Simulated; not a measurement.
# SnO: results and run times by method

The system is a periodic cell of composition SnO. A run at the HSE06 level (32 atoms, 1×1×1 shifted k mesh) finished in 51 s, on 8 threads of an Arm Neoverse V2. Every run below took under a minute.

Cell: 32 atoms, space group P4/nmm, edges of 7.537, 7.537 and 9.329 Å, angles of 90°, 16.56 Å³ per atom. Single points with forces and stress, run with an electronic-structure code. Settings: a 1×1×1 shifted k mesh; no spin polarisation. Hardware for each run: 8 threads of an Arm Neoverse V2.
- LDA (plane waves to 420 eV with PAW (an earlier set)): 1.3 s; gap 0.83 eV, pressure 0.1 GPa, largest force 0.033 eV/Å
- PBEsol (plane waves to 420 eV with PAW (an earlier set)): 1.3 s; gap 0.73 eV, pressure 3.2 GPa, largest force 0.286 eV/Å
- r²SCAN (plane waves to 500 eV with PAW (an earlier set)): 2.6 s; gap 0.92 eV, pressure 3.5 GPa, largest force 0.092 eV/Å
- HSE06 (plane waves to 420 eV with PAW (an earlier set)): 51 s; gap 1.22 eV, pressure 2.9 GPa, largest force 0.056 eV/Å

On like hardware and at like settings, HSE06 took about 41 times as long as LDA. No ratio to LDA is drawn for r²SCAN, since the runs differ in settings. The gap is 0.39 eV wider with HSE06 than with LDA. At one k point in this cell, the results of HSE06 may be off.

The HSE06 run was launched with `dft run input.yaml --threads 8 --pin off --max-ram 18841MiB --backend cpu --events-out ev --progress --plain --runs-dir out`.

Times are wall-clock times, each measured once on a shared host, where other jobs can slow it. The program was a development build of December 2026, and later builds may differ in speed. Gaps are read on the k mesh, which can miss the band edges. The 1×1×1 mesh is coarse, and a denser one would cost more. Results belong to these settings; their convergence is not shown here.
